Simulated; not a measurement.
# The cost of calculations on GeH3SF

GeH3SF has 6 atoms, and is taken here as neutral and with spin multiplicity 1. A run at the CCSD(T)/def2-TZVPP level (163 basis functions) took 42 s, on 2 threads of an Arm Neoverse V2. Every run below took under a minute.

Neighbour distances: Ge–S 2.20 Å, Ge–F 1.74 Å, Ge–H 1.53 Å, S–H 1.34 Å. The geometry need not be a minimum. Single points, run with an electronic-structure code. Hardware for each run: 2 threads of an Arm Neoverse V2.

| Method | Basis | Energy (hartree) | Correlation energy (hartree) | HOMO–LUMO gap (eV) | Wall time | Notes |
| --- | --- | --- | --- | --- | --- | --- |
| LDA | def2-TZVPP (163 functions) | −2571.76947 | – | – | 0.95 s |  |
| PBE-D4 | def2-TZVPP (163 functions) | −2576.37648 | – | – | 1.6 s |  |
| B97M-V | def2-TZVPP (163 functions) | −2576.43584 | – | – | 7.0 s |  |
| r²SCAN-D4 | def2-TZVPP (163 functions) | −2576.88299 | – | – | 3.5 s |  |
| HF | STO-3G (35 functions) | −2544.74325 | – | – | 0.15 s |  |
| B3LYP-D4 | def2-TZVPP (163 functions) | −2577.03241 | – | – | 2.2 s |  |
| PBE0-D4 | def2-TZVPP (163 functions) | −2576.46417 | – | 7.83 | 2.2 s |  |
| ωB97M-V | def2-TZVPP (163 functions) | −2576.78903 | – | – | 8.0 s |  |
| PBE-QIDH | def2-TZVPP (163 functions) | −2576.03897 | – | – | 4.1 s | 15 frozen orbitals |
| MP2 | def2-QZVPP (306 functions) | −2575.25389 | −0.98980 | – | 13 s | 15 frozen orbitals |
| RPA@PBE | def2-TZVPP (163 functions) | −2575.23882 | −1.09174 | – | 3.4 s | 15 frozen orbitals |
| CCSD(T) | def2-TZVPP (163 functions) | −2574.94076 | −0.73540 | – | 42 s | 15 frozen orbitals |

With matching settings and hardware, PBE-QIDH/def2-TZVPP took about 2.6 times as long as PBE-D4/def2-TZVPP, RPA@PBE/def2-TZVPP about 2.2 times and CCSD(T)/def2-TZVPP about 27 times. No ratio to PBE-D4/def2-TZVPP is drawn for MP2/def2-QZVPP, since the runs differ in settings.

The CCSD(T)/def2-TZVPP run was launched with `dft run in.yaml --threads 2 --pin off --events-out ev --progress --plain --max-ram 4352MiB`.

Each time is the wall time of a single run on a host shared with other jobs, which makes it rough. The program was a development build of December 2026, and later builds may differ in speed. Unless noted, its times include a search for a lower state from other starts. The results hold for the settings shown, and need not be converged.
